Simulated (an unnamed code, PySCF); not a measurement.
# How long does CCSD(T) take for C5H9OPSi?

C5H9OPSi (SMILES CP1(=O)C=CC=C1[SiH3]) has 17 atoms, and is taken here as neutral and with spin multiplicity 1. A run at the CCSD(T)/def2-SVP level (165 basis functions) took 66 s in the unnamed code, on 4 threads of an Arm Neoverse V1.

Neighbour distances include: P–O 1.50 Å, C–P 1.82 to 1.83 Å, Si–C 1.86 Å, C–C 1.35 to 1.48 Å. Single points, run with the unnamed code. Each run used 4 threads of an Arm Neoverse V1.

| Method | Basis | Energy (hartree) | Correlation energy (hartree) | Wall time | Notes |
| --- | --- | --- | --- | --- | --- |
| MP2 | def2-TZVPP (396 functions) | −900.56042 | −1.31892 | 18 s | 16 frozen orbitals |
| CCSD(T) | def2-SVP (165 functions) | −899.86821 | −1.17960 | 66 s | 16 frozen orbitals |

No ratio is drawn from the two times, since the runs differ in settings.

Another geometry was used too. Neighbour distances include: P–O 1.47 Å, C–P 1.82 to 1.83 Å, Si–C 1.87 Å, C–C 1.34 to 1.46 Å. NMR calculation, run with PySCF 2.14.0 (with in-house routines). Settings: 6-31G* (138 functions); density fitting; BHandHLYP. Result: mean C shielding 84.7 ppm, mean H shielding 28.54 ppm, HOMO–LUMO gap 7.03 eV.

Neighbour distances include: P–O 1.47 Å, C–P 1.82 to 1.83 Å, Si–C 1.87 Å, C–C 1.34 to 1.46 Å. Single point, run with the unnamed code. Settings: def2-SVP (165 functions); no search from other starts. r²SCAN-D4 took 2.8 s on 4 threads of an Arm Neoverse V1. Result: energy −901.39176 hartree.

The CCSD(T)/def2-SVP run was launched with `dft run input.yaml --threads 4 --pin off --max-ram 7830MiB --events-out events.jsonl --progress --plain --runs-dir runs`.

Each time is the wall time of a single run on a host shared with other jobs, which makes it rough. The times of the unnamed code are those of a development build of December 2026. Unless noted, its times include a search for a lower state from other starts. Results belong to these settings; their convergence is not shown here.
